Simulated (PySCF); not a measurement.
# What BP86 and PBE0 cost for C3H5O3SSe

C3H5O3SSe (SMILES O=S(=O)([O-])C1CC[Se]1) has 13 atoms, and is taken here with a charge of −1 and with spin multiplicity 1. An NMR calculation at the PBE0/STO-3G level (62 basis functions) took 13 s in PySCF, on 1 thread of an Arm Neoverse V2. Every run below took under five minutes.

Neighbour distances include: C–Se 1.95 to 1.98 Å, S–O 1.45 to 1.46 Å, C–S 1.84 Å, C–C 1.51 to 1.53 Å. NMR calculations, run with PySCF 2.14.0 (with in-house routines). Settings: density fitting. Each one ran with 1 thread of an Arm Neoverse V2.

| Method | Basis | Mean C shielding (ppm) | Mean H shielding (ppm) | HOMO–LUMO gap (eV) | Wall time | Notes |
| --- | --- | --- | --- | --- | --- | --- |
| BP86 | pcSseg-1 (192 functions) | 136.6 | 28.34 | 2.98 | 62 s | also field gradients and a triplet excitation |
| OLYP | pcSseg-1 (192 functions) | 138.8 | 28.44 | 3.00 | 40 s |  |
| PBE0 | STO-3G (62 functions) | 204.2 | 31.84 | 3.61 | 13 s |  |

No ratio to BP86/pcSseg-1 is drawn for PBE0/STO-3G, since the runs differ in settings.

Times are wall-clock times, each measured once on a host shared with other jobs, which makes it rough. The results hold for the settings shown, and need not be converged.
